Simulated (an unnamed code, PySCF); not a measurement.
# C6H6BN at 3 levels of theory: results, times and hardware

C6H6BN (SMILES C=CC#CC#CBN) has 14 atoms, and is taken here as neutral and with spin multiplicity 1.

Neighbour distances include: C–C 1.21 to 1.40 Å, B–N 1.39 Å, B–C 1.51 Å, N–H 1.01 Å. Single points, run with the unnamed code. Each run used 4 threads of an Arm Neoverse V2.

| Method | Basis | Energy (hartree) | Wall time | Notes |
| --- | --- | --- | --- | --- |
| r²SCAN-D4 | def2-SVP (142 functions) | −311.34715 | 1.4 s | no search from other starts |
| HF | STO-3G (46 functions) | −305.89701 | 0.18 s |  |

No cost ratio is given, since the runs differ in settings.

Neighbour distances include: C–C 1.21 to 1.40 Å, B–N 1.39 Å, B–C 1.51 Å, N–H 1.01 Å. NMR calculation with field gradients and a triplet excitation, run with PySCF 2.14.0 (with in-house routines). Settings: pcSseg-1 (166 functions); density fitting; PBE0. Result: mean C shielding 80.7 ppm, mean H shielding 26.38 ppm, HOMO–LUMO gap 4.87 eV.

The r²SCAN-D4/def2-SVP run was launched with `dft run input.yaml --threads 4 --pin off --max-ram 7830MiB --events-out events.jsonl --progress --plain --runs-dir runs`.

Times are wall-clock times, each measured once on a shared host, where other jobs can slow it. The unnamed code was a development build of December 2026, and later builds may differ in speed. Unless noted, its times include a search for a lower state from other starts. Results belong to these settings; their convergence is not shown here.
